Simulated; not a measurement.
# How long does CCSD(T) take for B2Si2?

B2Si2 has 4 atoms, and is taken here with a charge of −1 and with spin multiplicity 2. A run at the CCSD(T)/def2-TZVPD level (160 basis functions) finished in 26 s, on 4 threads of an Arm Neoverse V2, building on an earlier run.

Neighbour distances: B–Si 1.93 to 1.95 Å, B–B 1.62 Å. Single points, run with an electronic-structure code. Settings: def2-TZVPD (160 functions); unrestricted; no search from other starts; started from an earlier run. Each run used 4 threads of an Arm Neoverse V2.

| Method | Energy (hartree) | Correlation energy (hartree) | Wall time | Notes |
| --- | --- | --- | --- | --- |
| PBE-D4 | −628.26630 | – | 2.3 s |  |
| r²SCAN-D4 | −628.54345 | – | 4.5 s |  |
| PBE0-D4 | −628.31876 | – | 2.6 s |  |
| CCSD(T) | −627.58691 | −0.45210 | 26 s | 12 frozen orbitals |

No ratio to PBE-D4 is drawn for r²SCAN-D4, PBE0-D4 or CCSD(T), because of different settings or a start from an earlier run. The highest filled level lies above zero in at least one run, where the extra charge is then held only by the finite basis.

The CCSD(T) run was launched with `dft run in.yaml --threads 4 --pin off --events-out ev --progress --plain --max-ram 3916MiB`.

Each time is the wall time of a single run on a host shared with other jobs, which makes it rough. The program was a development build of December 2026, and later builds may differ in speed. The results hold for the settings shown, and need not be converged.
